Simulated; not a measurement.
# What HF and r²SCAN cost for ZnBSi2H7

ZnBSi2H7 has 11 atoms, and is taken here as neutral and with spin multiplicity 1. A run at the r²SCAN-D4/def2-SVP level (116 basis functions) needed 3.3 s, on 2 threads of an Arm Neoverse V1. Every run below took under ten seconds.

Neighbour distances include: Zn–Si 2.65 Å, Zn–B 2.16 Å, Si–Si 2.33 Å, B–Si 1.90 Å. Single points, computed with an electronic-structure code. Each run used 2 threads of an Arm Neoverse V1.

| Method | Basis | Energy (hartree) | Wall time | Notes |
| --- | --- | --- | --- | --- |
| r²SCAN-D4 | def2-SVP (116 functions) | −2386.82673 | 3.3 s | no search from other starts |
| HF | STO-3G (48 functions) | −2356.85344 | 1.8 s |  |

No ratio is drawn from the two times, since the runs differ in settings.

The r²SCAN-D4/def2-SVP run was launched with `dft run input.yaml --threads 2 --pin off --max-ram 4350MiB --events-out events.jsonl --progress --plain --runs-dir runs`.

Each time is the wall time of a single run on a host shared with other jobs, which makes it rough. The program was a development build of December 2026, and later builds may differ in speed. Unless noted, its times include a search for a lower state from other starts. Results belong to these settings; their convergence is not shown here.
